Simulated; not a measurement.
The cost of calculations on K2Cl2

K2Cl2 has 4 atoms, and is taken here as neutral and with spin multiplicity 5, which need not be its ground state. A run at the CCSD(T)/def2-TZVPP level (150 basis functions) needed 26 s, on 4 threads of an AMD EPYC 7R43 (Zen 3), building on an earlier run. Every run below took under a minute.

No bond of normal length joins K, K, Cl and Cl, which come within 4.41 Å. Single points, computed with an electronic-structure code. Settings: unrestricted; no search from other starts. Each run used 4 threads of an AMD EPYC 7R43 (Zen 3).

Method     Basis                       Energy (hartree)  Correlation energy (hartree)  Wall time  Notes
PBE-D4     def2-TZVP (140 functions)   −2119.31484       –                             6.5 s      started from an earlier run
revPBE-D4  def2-TZVP (140 functions)   −2119.76838       –                             6.5 s      started from an earlier run
B97M-V     def2-TZVP (140 functions)   −2119.57034       –                             32 s       started from an earlier run
r²SCAN-D4  def2-TZVP (140 functions)   −2119.98085       –                             17 s       started from an earlier run
HF         6-31G (80 functions)        −2117.11928       –                             1.2 s
B3LYP-D4   def2-TZVP (140 functions)   −2120.20459       –                             9.0 s      started from an earlier run
PBE0-D4    def2-TZVP (140 functions)   −2119.48667       –                             9.5 s      started from an earlier run
ωB97M-V    def2-TZVP (140 functions)   −2120.00819       –                             42 s       started from an earlier run
PBE-QIDH   def2-TZVP (140 functions)   −2119.10659       –                             11 s       20 frozen orbitals; started from an earlier run
MP2        def2-TZVP (140 functions)   −2117.88867       −0.63487                      3.1 s      20 frozen orbitals; started from an earlier run
RPA@PBE    def2-TZVP (140 functions)   −2118.31633       −1.09170                      7.0 s      20 frozen orbitals; started from an earlier run
CCSD(T)    def2-TZVPP (150 functions)  −2117.98158       −0.72769                      26 s       20 frozen orbitals; started from an earlier run

No ratio to PBE-D4/def2-TZVP is drawn for the higher levels, because of different settings or a start from an earlier run.

The CCSD(T)/def2-TZVPP run was launched with:
    dft run in.yaml --threads 4 --pin off --events-out ev --progress --plain --max-ram 3916MiB

Times are wall-clock times, each measured once on a host shared with other jobs, which makes it rough. The program was a development build of December 2026, and later builds may differ in speed. Results belong to these settings; their convergence is not shown here.
